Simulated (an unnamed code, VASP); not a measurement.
# How long does HSE06 take for Ca33O31?

The system is a supercell of composition Ca33O31. A run at the HSE06 level (64 atoms, 1×1×1 shifted k mesh) finished in 23 s in the unnamed code, on one NVIDIA GB200 GPU and 8 threads of an Arm Neoverse V2.

Cell: 64 atoms, edges of 9.535 Å, angles of 90°, 13.55 Å³ per atom. Single point with forces, populations and analysis of states, computed with the unnamed code. Settings: plane waves to 420 eV with PAW; a 1×1×1 shifted k mesh; spin-polarised; symmetry off. HSE06 took 23 s on one NVIDIA GB200 GPU and 8 threads of an Arm Neoverse V2. Result: gap 1.47 eV, largest force 0.297 eV/Å, net moment 4.00 μB.

Starting cell: 64 atoms, edges of 9.535 Å, angles of 90°, 13.55 Å³ per atom. Its atoms' positions may differ from those above. Relaxation of the atoms, run with VASP 6.6.1. Settings: plane waves to 520 eV with PAW (Ca_sv, O); a 1×1×1 shifted k mesh; no spin polarisation; symmetry off; PBEsol. Result: no gap.

A busy host probably lengthened the run of PBEsol.

The HSE06 run was launched with `dft run in.yaml --threads 8 --pin off --max-ram 118750MiB --runs-dir r --events-out ev --progress --plain --backend cuda --devices 0, --max-vram 170GiB`.

Times are wall-clock times, each measured once on a host shared with other jobs, which makes it rough. Other jobs may have used the GPU too. The times of the unnamed code are those of a development build of December 2026. With spin, its times can include a search for a lower state. Gaps lie between the cell's highest filled and lowest empty level on the k mesh. The 1×1×1 mesh is coarse, and a denser one would cost more. Results belong to these settings; their convergence is not shown here.
